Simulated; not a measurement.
# How long does CCSD(T) take for C2H5F2InO?

C2H5F2InO (SMILES C[CH](O)[In]([F])[F]) has 11 atoms, and is taken here as neutral and with spin multiplicity 1. A run at the CCSD(T)/def2-SVP level (121 basis functions) finished in 39 s, on 2 threads of an Arm Neoverse V2.

Neighbour distances include: In–F 1.95 to 2.03 Å, In–C 2.24 Å, C–O 1.37 Å, C–C 1.50 Å. Single points, computed with an electronic-structure code. Settings: core potential. Hardware for each run: 2 threads of an Arm Neoverse V2.

| Method | Basis | Energy (hartree) | Correlation energy (hartree) | Wall time | Notes |
| --- | --- | --- | --- | --- | --- |
| MP2 | def2-TZVPP (275 functions) | −543.16390 | −1.38470 | 11 s | 9 frozen orbitals |
| CCSD(T) | def2-SVP (121 functions) | −542.33097 | −0.99726 | 39 s | 9 frozen orbitals |

No ratio is drawn from the two times, since the runs differ in settings.

The CCSD(T)/def2-SVP run was launched with `dft run input.yaml --threads 2 --pin off --max-ram 5220MiB --events-out events.jsonl --progress --plain --runs-dir runs`.

Each time is the wall time of a single run on a shared host, where other jobs can slow it. The times of the program are those of a development build of December 2026. Unless noted, its times include a search for a lower state from other starts. Results belong to these settings; their convergence is not shown here.
